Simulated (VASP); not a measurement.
# What PBE and r²SCAN cost for Na4Cu

The system is a crystal of composition Na4Cu. A run at the r²SCAN level (5 atoms, 6×6×8 k mesh) needed 13 min in VASP, with 1 MPI rank on an AMD EPYC (Zen 5).

Cell: 5 atoms, space group P6/mmm, edges of 6.407, 6.407 and 5.443 Å, angles of 90°, 90° and 120°, 38.71 Å³ per atom. Single points with forces, stress and fields on a grid, run with VASP 6.6.1. Settings: a 6×6×8 k mesh; no spin polarisation. Each one ran with 1 MPI rank on an AMD EPYC (Zen 5).

| Method | Basis | Gap (eV) | Pressure (GPa) | Wall time |
| --- | --- | --- | --- | --- |
| PBE | PAW (Cu, Na_pv), 600 eV | none | 0.0 | 2.9 min |
| r²SCAN | PAW (Cu, Na_pv), 660 eV | none | −0.2 | 13 min |

No ratio is drawn from the two times, since the runs differ in settings. The time of r²SCAN includes a first step with PBE, which took 2.8 min.

Each step of the r²SCAN run was launched with `mpirun -np 1 vasp_std > vasp.out`.

Times are wall-clock times, each measured once on a host shared with other jobs, which makes it rough. Results belong to these settings; their convergence is not shown here.
